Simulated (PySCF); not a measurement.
C7H5FO: results and run times by method

C7H5FO (SMILES O=Cc1cccc(F)c1) has 14 atoms, and is taken here as neutral and with spin multiplicity 1. An NMR calculation at the PBE0/pcSseg-2 level (394 basis functions) finished in 4.3 min in PySCF, on 2 threads of an Intel Xeon at 2.5 GHz. Every run below took under five minutes.

Neighbour distances: C–F 1.34 Å, C–O 1.20 Å, C–C 1.38 to 1.48 Å, C–H 1.08 to 1.11 Å. NMR calculations, computed with PySCF 2.14.0 (with in-house routines). Settings: pcSseg-2 (394 functions); density fitting. Hardware for each run: 2 threads of an Intel Xeon at 2.5 GHz.

Method   Mean C shielding (ppm)  Mean H shielding (ppm)  HOMO–LUMO gap (eV)  Wall time  Notes
KT3      44.1                    23.57                   3.33                3.8 min
B97-2    37.3                    23.36                   5.27                3.5 min
PBE0     34.9                    23.18                   5.56                4.3 min    also field gradients and fields on a grid
ωB97X-D  33.4                    23.28                   9.04                4.1 min

On like hardware and at like settings, ωB97X-D took about 1.1 times as long as KT3. No ratio to KT3 is drawn for PBE0, since the runs differ in settings.

Times are wall-clock times, each measured once on a shared host, where other jobs can slow it. Results belong to these settings; their convergence is not shown here.
